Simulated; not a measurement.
# What B97 and PBE0 cost for PN3H6

PN3H6 has 10 atoms, and is taken here with a charge of +1 and with spin multiplicity 2. A run at the PBE0/def2-TZVPD level (208 basis functions) finished in 20 s, on 1 thread of an AMD EPYC (Zen 3). Every run below took under a minute.

Neighbour distances: P–N 1.70 to 1.75 Å, N–H 1.01 to 1.02 Å. Single point, run with an electronic-structure code. Settings: def2-TZVPD (208 functions); unrestricted. PBE0 took 20 s on 1 thread of an AMD EPYC (Zen 3). Result: energy −508.72150 hartree.

Another geometry was used too. Neighbour distances: P–N 1.69 to 1.73 Å, N–H 1.01 Å. Single point, computed with an electronic-structure code. Settings: def2-SVP (90 functions); restricted open-shell. B97 took 12 s on 2 threads of an Arm Neoverse V2. Result: energy −508.61184 hartree.

The PBE0/def2-TZVPD run was launched with `dft run input.yaml --threads 1 --pin off --max-ram 2610MiB --events-out events.jsonl --progress --plain --runs-dir runs`.

Each time is the wall time of a single run on a host shared with other jobs, which makes it rough. The program was a development build of December 2026, and later builds may differ in speed. Unless noted, its times include a search for a lower state from other starts. The results hold for the settings shown, and need not be converged.
